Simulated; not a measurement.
# What HF and B3LYP cost for BSiPNH6F

BSiPNH6F has 11 atoms, and is taken here as neutral and with spin multiplicity 1. A geometry optimisation at the B3LYP/cc-pVDZ level (108 basis functions) took 2.8 min, on 2 threads of an Arm Neoverse N1.

Neighbour distances at the start include: Si–P 2.20 Å, Si–F 1.65 Å, Si–N 1.82 Å, B–P 1.89 Å. Geometry optimisation, computed with an electronic-structure code. Settings: cc-pVDZ (108 functions). B3LYP took 2.8 min on 2 threads of an Arm Neoverse N1. Result: energy −814.01725 hartree, dipole 2.58 D.

Another geometry was used too. Neighbour distances include: Si–P 2.24 Å, Si–F 1.62 Å, Si–N 1.70 Å, B–P 1.89 Å. Single point with forces, computed with an electronic-structure code. Settings: def2-SVP (108 functions). HF took 1.8 s on 1 thread of an Arm Neoverse V2. Result: energy −811.47775 hartree, dipole 2.79 D.

The B3LYP/cc-pVDZ run was launched with `dft run input.yaml --threads 2 --pin off --max-ram 3072MiB --backend cpu --events-out ev --progress --plain --runs-dir out`.

Each time is the wall time of a single run on a host shared with other jobs, which makes it rough. The program was a development build of December 2026, and later builds may differ in speed. Unless noted, its times include a search for a lower state from other starts. The results hold for the settings shown, and need not be converged.
